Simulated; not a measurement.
# Li4H4: results and run times by method

Li4H4 has 8 atoms, and is taken here as neutral and with spin multiplicity 3, which need not be its ground state. A run at the PBE0-D4/def2-TZVP level (80 basis functions) took 2.1 s, on 4 threads of an Arm Neoverse V2. Every run below took under ten seconds.

Neighbour distances: Li–Li 3.00 Å, Li–H 1.68 to 1.69 Å. Single points, computed with an electronic-structure code. Settings: def2-TZVP (80 functions); unrestricted; no search from other starts. Each run used 4 threads of an Arm Neoverse V2.
- PBE-D4 (started from an earlier run): 1.1 s; energy −32.23588 hartree
- r²SCAN-D4 (started from an earlier run): 1.6 s; energy −32.30637 hartree
- PBE0-D4: 2.1 s; energy −32.23793 hartree

No ratio to PBE-D4 is drawn for r²SCAN-D4 or PBE0-D4, because of different settings or a start from an earlier run.

The PBE0-D4 run was launched with `dft run in.yaml --threads 4 --pin off --events-out ev --progress --plain --max-ram 3916MiB`.

Times are wall-clock times, each measured once on a host shared with other jobs, which makes it rough. The program was a development build of December 2026, and later builds may differ in speed. The results hold for the settings shown, and need not be converged.
